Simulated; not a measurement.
# How long does PBE0 take for CHLiS2?

CHLiS2 has 5 atoms, and is taken here as neutral and with spin multiplicity 3, which need not be its ground state. A run at the PBE0/def2-TZVPD level (155 basis functions) took 14 s, on 1 thread of an Arm Neoverse V2. Every run below took under a minute.

Neighbour distances: C–S 1.70 Å, Li–S 2.32 Å, Li–C 2.48 Å, C–H 1.09 Å. Single point, computed with an electronic-structure code. Settings: def2-TZVPD (155 functions); unrestricted. PBE0 took 14 s on 1 thread of an Arm Neoverse V2. Result: energy −842.27585 hartree.

Another geometry was used too. Neighbour distances: C–S 1.66 Å, Li–S 2.34 Å, Li–C 2.55 Å, C–H 1.09 Å. Single point, run with an electronic-structure code. Settings: def2-SVP (64 functions); unrestricted; no search from other starts. r²SCAN-D4 took 3.3 s on 1 thread of an Arm Neoverse V2. Result: energy −842.21121 hartree.

The PBE0/def2-TZVPD run was launched with `dft run input.yaml --threads 1 --pin off --max-ram 2610MiB --events-out events.jsonl --progress --plain --runs-dir runs`.

Each time is the wall time of a single run on a host shared with other jobs, which makes it rough. The times of the program are those of a development build of December 2026. Unless noted, its times include a search for a lower state from other starts. The results hold for the settings shown, and need not be converged.
